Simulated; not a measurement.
# How long does CCSD(T) take for C3H6N2SeSi?

C3H6N2SeSi (SMILES C[SiH2]c1cn[se]n1) has 13 atoms, and is taken here as neutral and with spin multiplicity 1. A run at the CCSD(T)/def2-SVP level (150 basis functions) took 46 s, on 4 threads of an Arm Neoverse V1. Every run below took under a minute.

Neighbour distances include: N–Se 1.81 to 1.82 Å, Si–C 1.88 to 1.90 Å, C–N 1.31 to 1.32 Å, C–C 1.46 Å. Single points, computed with an electronic-structure code. Each one ran with 4 threads of an Arm Neoverse V1.
- MP2 (def2-TZVPP, 329 functions; 19 frozen orbitals): 15 s; energy −2916.12632 hartree, correlation energy −1.29195 hartree
- CCSD(T) (def2-SVP, 150 functions; 19 frozen orbitals): 46 s; energy −2915.31842 hartree, correlation energy −1.15178 hartree

No ratio is drawn from the two times, since the runs differ in settings.

Another geometry was used too. Neighbour distances include: N–Se 1.77 Å, Si–C 1.89 to 1.90 Å, C–N 1.31 Å, C–C 1.42 Å. Single point, computed with an electronic-structure code. Settings: def2-SVP (150 functions); no search from other starts. r²SCAN-D4 took 2.0 s on 4 threads of an Arm Neoverse V1. Result: energy −2917.74477 hartree.

The CCSD(T)/def2-SVP run was launched with `dft run input.yaml --threads 4 --pin off --max-ram 7830MiB --events-out events.jsonl --progress --plain --runs-dir runs`.

Times are wall-clock times, each measured once on a host shared with other jobs, which makes it rough. The times of the program are those of a development build of December 2026. Unless noted, its times include a search for a lower state from other starts. The results hold for the settings shown, and need not be converged.
